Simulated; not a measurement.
CHFSSe: results and run times by method

CHFSSe (SMILES FC(S)=[Se]) has 5 atoms, and is taken here as neutral and with spin multiplicity 1. A run at the CCSD(T)/def2-TZVPP level (166 basis functions) took 1.8 min, on 2 threads of an Arm Neoverse N1. Every run below took under five minutes.

Neighbour distances: C–Se 1.75 Å, C–S 1.72 Å, C–F 1.33 Å, S–H 1.35 Å. Single points, run with an electronic-structure code. Each run used 2 threads of an Arm Neoverse N1.

Method     Basis                       Energy (hartree)  Correlation energy (hartree)  HOMO–LUMO gap (eV)  Dipole (D)  Wall time  Notes
BLYP-D4    def2-TZVPP (166 functions)  −2938.37623       –                             2.57                –           3.3 s
revPBE-D4  def2-TZVPP (166 functions)  −2938.04816       –                             2.64                –           3.3 s
B97M-V     def2-TZVPP (166 functions)  −2937.76592       –                             3.06                –           18 s
r²SCAN-D4  def2-TZVPP (166 functions)  −2938.24528       –                             2.92                2.53        8.5 s      also forces
HSE06-D4   def2-TZVPP (166 functions)  −2937.77226       –                             3.76                –           5.5 s
LC-ωPBE    def2-TZVPP (166 functions)  −2937.80304       –                             9.24                –           4.6 s
PBE0-D4    def2-TZVPP (166 functions)  −2937.78221       –                             4.53                –           4.7 s
B2PLYP     def2-TZVPP (166 functions)  −2937.75189       –                             –                   –           9.5 s      16 frozen orbitals
MP2        def2-QZVPP (303 functions)  −2936.56206       −1.20375                      –                   –           28 s       16 frozen orbitals
RPA@PBE    def2-TZVPP (166 functions)  −2936.53899       −1.30731                      –                   –           7.0 s      16 frozen orbitals
CCSD(T)    def2-TZVPP (166 functions)  −2936.19844       −0.90471                      –                   –           1.8 min    16 frozen orbitals

With matching settings and hardware, B2PLYP/def2-TZVPP took about 2.9 times as long as BLYP-D4/def2-TZVPP, RPA@PBE/def2-TZVPP about 2.1 times and CCSD(T)/def2-TZVPP about 33 times. No ratio to BLYP-D4/def2-TZVPP is drawn for r²SCAN-D4/def2-TZVPP or MP2/def2-QZVPP, since the runs differ in settings.

The CCSD(T)/def2-TZVPP run was launched with:
    dft run in.yaml --threads 2 --pin off --events-out ev --progress --plain --max-ram 4352MiB

Each time is the wall time of a single run on a host shared with other jobs, which makes it rough. The times of the program are those of a development build of December 2026. Unless noted, its times include a search for a lower state from other starts. Results belong to these settings; their convergence is not shown here.
